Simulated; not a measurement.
# What LDA and CCSD(T) cost for ZrH3Se3F

ZrH3Se3F (SMILES [F][Zr]([SeH])([SeH])[SeH]) has 8 atoms, and is taken here as neutral and with spin multiplicity 1. A run at the CCSD(T)/def2-TZVPP level (273 basis functions) needed 11 s, on one NVIDIA H100 GPU and 2 threads of an AMD EPYC 7R13 (Zen 3).

Neighbour distances: Zr–Se 2.55 to 2.56 Å, Zr–F 1.89 Å, Se–H 1.47 to 1.48 Å. Single points, run with an electronic-structure code. Settings: core potential. Each run used one NVIDIA H100 GPU and 2 threads of an AMD EPYC 7R13 (Zen 3).

| Method | Basis | Energy (hartree) | Correlation energy (hartree) | HOMO–LUMO gap (eV) | Dipole (D) | Wall time | Notes |
| --- | --- | --- | --- | --- | --- | --- | --- |
| LDA | def2-TZVPP (273 functions) | −7342.63466 | – | 3.13 | – | 3.3 s |  |
| revPBE-D4 | def2-TZVPP (273 functions) | −7353.07814 | – | 3.19 | – | 3.5 s |  |
| B97M-V | def2-TZVPP (273 functions) | −7352.30936 | – | 3.66 | – | 3.7 s |  |
| r²SCAN-D4 | def2-TZVPP (273 functions) | −7353.60711 | – | 3.57 | 0.52 | 3.7 s | also forces |
| CAM-B3LYP-D4 | def2-TZVPP (273 functions) | −7353.95796 | – | 7.26 | – | 4.4 s |  |
| HSE06-D4 | def2-TZVPP (273 functions) | −7352.69962 | – | 4.24 | – | 2.6 s |  |
| PBE0-D4 | def2-TZVPP (273 functions) | −7352.69573 | – | 5.00 | – | 4.3 s |  |
| PBE-QIDH | def2-TZVPP (273 functions) | −7351.66836 | – | – | – | 6.0 s | 28 frozen orbitals |
| MP2 | def2-QZVPP (495 functions) | −7350.09941 | −2.41721 | – | – | 8.0 s | 28 frozen orbitals |
| RPA@PBE | def2-TZVPP (273 functions) | −7349.57816 | −2.14967 | – | – | 7.0 s | 28 frozen orbitals |
| CCSD(T) | def2-TZVPP (273 functions) | −7349.03233 | −1.50080 | – | – | 11 s | 28 frozen orbitals |

No ratio to LDA/def2-TZVPP is drawn for the higher levels, because of different settings or a GPU on a shared host.

The CCSD(T)/def2-TZVPP run was launched with `dft run in.yaml --threads 2 --pin off --events-out ev --progress --plain --max-ram 32768MiB --backend cuda --devices 0, --max-vram 18GiB`.

Times are wall-clock times, each measured once on a shared host, where other jobs can slow it. Other jobs may have used the GPU too. The times of the program are those of a development build of December 2026. Unless noted, its times include a search for a lower state from other starts. The results hold for the settings shown, and need not be converged.
